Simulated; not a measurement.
# What PBE and r²SCAN cost for KC36

The system is a slab of composition KC36. A run at the r²SCAN+rVV10 level (37 atoms, 6×6×1 k mesh) needed 2.7 min, on 8 threads of an Intel Xeon at 2.5 GHz (Skylake/Cascade Lake).

Cell: 37 atoms, edges of 7.380, 7.380 and 23.350 Å, angles of 90°, 90° and 120°. Single points with forces, run with an electronic-structure code. Settings: a 6×6×1 k mesh; no spin polarisation. Hardware for each run: 8 threads of an Intel Xeon at 2.5 GHz (Skylake/Cascade Lake).
- LDA (plane waves to 420 eV with PAW): 33 s; no gap, largest force 0.392 eV/Å
- PBE (plane waves to 420 eV with PAW): 39 s; no gap, largest force 0.060 eV/Å
- r²SCAN+rVV10 (plane waves to 500 eV with PAW): 2.7 min; no gap, largest force 0.136 eV/Å

No ratio to PBE is drawn for r²SCAN+rVV10, since the runs differ in settings.

The r²SCAN+rVV10 run was launched with `dft run input.yaml --threads 8 --pin off --max-ram 14336MiB --backend cpu --events-out ev --progress --plain --runs-dir out`.

Each time is the wall time of a single run on a shared host, where other jobs can slow it. The times of the program are those of a development build of December 2026. The results hold for the settings shown, and need not be converged.
